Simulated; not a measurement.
Timings for LaCoO3: PBE, HSE06 and more

The system is a crystal of composition LaCoO3. A run at the HSE06 level (10 atoms, 4×4×4 k mesh) took 3.5 min, on 4 threads of an Intel Xeon Platinum 8259CL (Cascade Lake). Every run below took under five minutes.

Cell: 10 atoms, space group R-3c, edges of 5.338 Å, angles of 119°, 119° and 61°, 11.01 Å³ per atom. Single points with forces, stress and bands on a path, computed with an electronic-structure code. Settings: no spin polarisation. Each one ran with 4 threads of an Intel Xeon Platinum 8259CL (Cascade Lake).

Method  Basis        k mesh  Gap (eV)  Pressure (GPa)  Largest force (eV/Å)  Wall time  Notes
PBE     PAW, 420 eV  6×6×6   none      4.1             0.142                 10 s
r²SCAN  PAW, 500 eV  6×6×6   0.49      0.0             0.000                 18 s
HSE06   PAW, 420 eV  4×4×4   2.65      −2.4            0.022                 3.5 min
PBE0    PAW, 420 eV  4×4×4   3.43      −2.3            0.032                 3.5 min    also fields on a grid

No ratio to PBE is drawn for r²SCAN, HSE06 or PBE0, since the runs differ in settings.

Starting cell: 10 atoms, space group R-3c, edges of 5.365 Å, angles of 118.5°, 118.5° and 61.5°, 11.28 Å³ per atom. Relaxations of cell and atoms, run with an electronic-structure code. Settings: a 6×6×6 k mesh; no spin polarisation. Hardware for each run: 4 threads of an Intel Xeon Platinum 8259CL (Cascade Lake).

Method  Basis        Relaxed volume (Å³/atom)  Gap (eV)  Wall time  Notes
LDA     PAW, 420 eV  10.49                     none      50 s
r²SCAN  PAW, 500 eV  11.01                     0.49      86 s       also fields on a grid

No cost ratio is given, since the runs differ in settings.

The HSE06 run was launched with:
    dft run input.yaml --threads 4 --pin off --max-ram 7372MiB --backend cpu --events-out ev --progress --plain --runs-dir out

Each time is the wall time of a single run on a shared host, where other jobs can slow it. The times of the program are those of a development build of December 2026. Gaps are read on the k mesh, which can miss the band edges. Results belong to these settings; their convergence is not shown here.
